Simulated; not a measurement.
Timings for HfBr4: PBE and r²SCAN

The system is a periodic cell of composition HfBr4. A run at the r²SCAN level (5 atoms, 4×4×4 k mesh) needed 64 s, on 1 thread of an Intel Xeon at 2.5 GHz (Skylake/Cascade Lake). Every run below took under ten minutes.

Cell: 5 atoms, edges of 7.666, 7.666 and 6.746 Å, angles of 115.9°, 115.9° and 51.9°, 54.52 Å³ per atom. Single points with forces and stress, run with an electronic-structure code. Settings: a 4×4×4 k mesh; no spin polarisation. Each one ran with 1 thread of an Intel Xeon at 2.5 GHz (Skylake/Cascade Lake).

Method  Basis        Gap (eV)  Pressure (GPa)  Largest force (eV/Å)  Wall time  Notes
PBE     PAW, 420 eV  4.25      0.0             0.007                 4.9 min    also bands on a path, DOS, Bader charges, populations and fields on a grid
r²SCAN  PAW, 500 eV  4.69      −0.6            0.178                 64 s

No cost ratio is given, since the runs differ in settings.

The r²SCAN run was launched with:
    dft run input.yaml --threads 1 --pin off --max-ram 2560MiB --backend cpu --events-out ev --progress --plain --runs-dir out

Times are wall-clock times, each measured once on a host shared with other jobs, which makes it rough. The times of the program are those of a development build of December 2026. Gaps are read on the k mesh, which can miss the band edges. The results hold for the settings shown, and need not be converged.
